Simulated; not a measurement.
# AlSiNH4F2: results and run times by method

AlSiNH4F2 (SMILES N[SiH+][AlH-]([F])[F]) has 9 atoms, and is taken here as neutral and with spin multiplicity 1. A run at the r²SCAN-D4/def2-SVP level (98 basis functions) finished in 0.88 s, on 2 threads of an Intel Xeon 6975P-C (Granite Rapids).

Neighbour distances include: Al–Si 2.50 Å, Al–F 1.67 Å, Si–N 1.70 Å, Si–H 1.48 Å. Single points, run with an electronic-structure code. Hardware for each run: 2 threads of an Intel Xeon 6975P-C (Granite Rapids).
- r²SCAN-D4 (def2-SVP, 98 functions; no search from other starts): 0.88 s; energy −788.36964 hartree, HOMO–LUMO gap 3.19 eV
- HF (STO-3G, 37 functions): 0.10 s; energy −776.81375 hartree

No ratio is drawn from the two times, since the runs differ in settings.

The r²SCAN-D4/def2-SVP run was launched with `dft run input.yaml --threads 2 --pin off --max-ram 4350MiB --events-out events.jsonl --progress --plain --runs-dir runs`.

Times are wall-clock times, each measured once on a shared host, where other jobs can slow it. The program was a development build of December 2026, and later builds may differ in speed. Unless noted, its times include a search for a lower state from other starts. Results belong to these settings; their convergence is not shown here.
